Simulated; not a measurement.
# C4H6N2OS: results and run times by method

C4H6N2OS (SMILES COc1nsnc1C) has 14 atoms, and is taken here as neutral and with spin multiplicity 1. A run at the CCSD(T)/def2-SVP level (146 basis functions) took 40 s, on 4 threads of an Arm Neoverse V1. Every run below took under a minute.

Neighbour distances include: N–S 1.66 Å, C–O 1.34 to 1.42 Å, C–N 1.31 to 1.32 Å, C–C 1.45 to 1.49 Å. Single points, run with an electronic-structure code. Each one ran with 4 threads of an Arm Neoverse V1.
- MP2 (def2-TZVPP, 343 functions; 12 frozen orbitals): 12 s; energy −737.83780 hartree, correlation energy −1.46615 hartree
- CCSD(T) (def2-SVP, 146 functions; 12 frozen orbitals): 40 s; energy −737.10496 hartree, correlation energy −1.27413 hartree

No cost ratio is given, since the runs differ in settings.

Another geometry was used too. Neighbour distances include: N–S 1.63 Å, C–O 1.33 to 1.42 Å, C–N 1.31 Å, C–C 1.43 to 1.48 Å. Single point, run with an electronic-structure code. Settings: def2-SVP (146 functions); no search from other starts. r²SCAN-D4 took 2.2 s on 4 threads of an Arm Neoverse V1. Result: energy −738.34647 hartree.

The CCSD(T)/def2-SVP run was launched with `dft run input.yaml --threads 4 --pin off --max-ram 7830MiB --events-out events.jsonl --progress --plain --runs-dir runs`.

Each time is the wall time of a single run on a host shared with other jobs, which makes it rough. The program was a development build of December 2026, and later builds may differ in speed. Unless noted, its times include a search for a lower state from other starts. The results hold for the settings shown, and need not be converged.
